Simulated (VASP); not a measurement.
# What LDA and r²SCAN cost for TiO2

The system is a crystal of composition TiO2. A run at the r²SCAN level (12 atoms, 3×3×2 k mesh) took 24 min in VASP, with 1 MPI rank on an Intel Xeon Platinum 8259CL (Cascade Lake).

Cell: 12 atoms, space group Cmm2, edges of 6.567, 6.567 and 10.464 Å, angles of 90°, 90° and 123°, 31.55 Å³ per atom. Single points with forces and stress, run with VASP 6.6.1. Settings: a 3×3×2 k mesh; no spin polarisation.

| Method | Basis | Gap (eV) | Largest force (eV/Å) | Wall time | Hardware | Notes |
| --- | --- | --- | --- | --- | --- | --- |
| LDA | PAW (O, Ti_sv), 600 eV | 2.75 | 1.007 | 6.0 min | 1 MPI rank, Intel Xeon (Emerald Rapids) |  |
| PBEsol | PAW (O, Ti_sv), 520 eV | 2.82 | 0.692 | 5.5 min | 1 MPI rank, Intel Xeon Platinum 8375C (Ice Lake) | also fields on a grid |
| r²SCAN | PAW (O, Ti_sv), 520 eV | 3.25 | 0.681 | 24 min | 1 MPI rank, Intel Xeon Platinum 8259CL (Cascade Lake) |  |

No ratio to LDA is drawn for r²SCAN, since the runs differ in hardware and settings. From PBEsol to r²SCAN the gap goes from 2.82 to 3.25 eV. The forces show that the atoms are well away from equilibrium. The time of r²SCAN includes a first step with PBE, which took 5.6 min.

Each step of the r²SCAN run was launched with `mpirun -np 1 vasp_std > vasp.out`.

Times are wall-clock times, each measured once on a shared host, where other jobs can slow it. Gaps are read on the k mesh, which can miss the band edges. The results hold for the settings shown, and need not be converged.
